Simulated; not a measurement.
# What HSE06 and LC-ωPBE cost for C2H5AlF2

C2H5AlF2 (SMILES C[CH2][Al]([F])[F]) has 10 atoms, and is taken here as neutral and with spin multiplicity 3, which need not be its ground state. A run at the LC-ωPBE/def2-mTZVP level (113 basis functions) took 18 s, on 4 threads of an Arm Neoverse V2.

Neighbour distances: Al–F 1.64 to 1.65 Å, Al–C 1.94 Å, C–C 1.53 Å, C–H 1.09 to 1.10 Å. Single point with forces, computed with an electronic-structure code. Settings: def2-mTZVP (113 functions); unrestricted. LC-ωPBE took 18 s on 4 threads of an Arm Neoverse V2. Result: energy −521.12442 hartree, dipole 7.32 D.

Another geometry was used too. Neighbour distances: Al–F 1.64 to 1.72 Å, Al–C 2.14 Å, C–C 1.46 Å, C–H 0.85 to 1.27 Å. The geometry need not be a minimum. Single point with forces, computed with an electronic-structure code. Settings: STO-3G (34 functions); unrestricted; density fitting. HSE06 took 1.2 s on 4 threads of an Arm Neoverse V2. Result: energy −513.93380 hartree, dipole 1.28 D.

The LC-ωPBE/def2-mTZVP run was launched with `dft run in.yaml --threads 4 --pin off --events-out ev --progress --plain --max-ram 10444MiB`.

Each time is the wall time of a single run on a host shared with other jobs, which makes it rough. The times of the program are those of a development build of December 2026. Unless noted, its times include a search for a lower state from other starts. The results hold for the settings shown, and need not be converged.
